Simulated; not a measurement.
# MgS at 13 levels of theory: results, times and hardware

MgS has 2 atoms, and is taken here as neutral and with spin multiplicity 5, which need not be its ground state. A run at the CCSD(T)/def2-QZVPP level (133 basis functions) finished in 17 s, on 4 threads of an Arm Neoverse V1. Every run below took under a minute.

Neighbour distances: Mg–S 2.34 Å. Single points, computed with an electronic-structure code.

| Method | Basis | Energy (hartree) | Correlation energy (hartree) | Wall time | Hardware | Notes |
| --- | --- | --- | --- | --- | --- | --- |
| LDA | 6-31G (26 functions) | −595.68411 | – | 0.90 s | 1 thread, Arm Neoverse V2 | unrestricted |
| PBE | 6-31G (26 functions) | −597.72672 | – | 1.7 s | 1 thread, Arm Neoverse V2 | unrestricted |
| r²SCAN | 6-31G (26 functions) | −597.97264 | – | 4.8 s | 1 thread, Arm Neoverse V2 | unrestricted |
| HF | 6-31G (26 functions) | −596.97235 | – | 0.36 s | 1 thread, Arm Neoverse V2 | unrestricted |
| B3LYP | 6-31G (26 functions) | −598.05935 | – | 1.5 s | 1 thread, Arm Neoverse V2 | unrestricted |
| PBE0 | 6-31G (26 functions) | −597.78466 | – | 1.6 s | 1 thread, Arm Neoverse V2 | unrestricted |
| ωB97M-V | 6-31G (26 functions) | −597.97943 | – | 7.5 s | 1 thread, Arm Neoverse V2 | unrestricted |
| B2PLYP | 6-31G (26 functions) | −597.75028 | – | 2.0 s | 1 thread, Arm Neoverse V2 | 10 frozen orbitals; unrestricted |
| RPA@PBE | 6-31G (26 functions) | −597.03962 | −0.07532 | 2.9 s | 1 thread, Arm Neoverse V2 | 10 frozen orbitals; unrestricted |
| CCSD(T) | 6-31G (26 functions) | −597.00118 | −0.02883 | 1.1 s | 1 thread, Arm Neoverse V2 | 10 frozen orbitals; unrestricted |
| CCSD(T) | def2-QZVPP (133 functions) | −597.21607 | −0.16833 | 17 s | 4 threads, Arm Neoverse V1 | 10 frozen orbitals; unrestricted |
| CCSDT(Q) | 6-31G (26 functions) | −597.00130 | −0.02895 | 2.6 s | 1 thread, Arm Neoverse V2 | 10 frozen orbitals; unrestricted |
| CCSDTQ | 6-31G (26 functions) | −597.00130 | −0.02895 | 13 s | 1 thread, Arm Neoverse V2 | 10 frozen orbitals; unrestricted |
| full CI | 6-31G (26 functions) | −597.00127 | – | 4.9 s | 1 thread, Arm Neoverse V2 | 10 frozen orbitals; restricted open-shell |

No ratio to PBE/6-31G is drawn for the higher levels, because of different hardware or settings or searches for a lower state. CCSDTQ/6-31G lies 0.12 millihartree below CCSD(T)/6-31G.

The CCSD(T)/def2-QZVPP run was launched with `dft run in.yaml --threads 4 --pin off --events-out ev --progress --plain --max-ram 9574MiB`.

Times are wall-clock times, each measured once on a shared host, where other jobs can slow it. The program was a development build of December 2026, and later builds may differ in speed. Unless noted, its times include a search for a lower state from other starts. The results hold for the settings shown, and need not be converged.
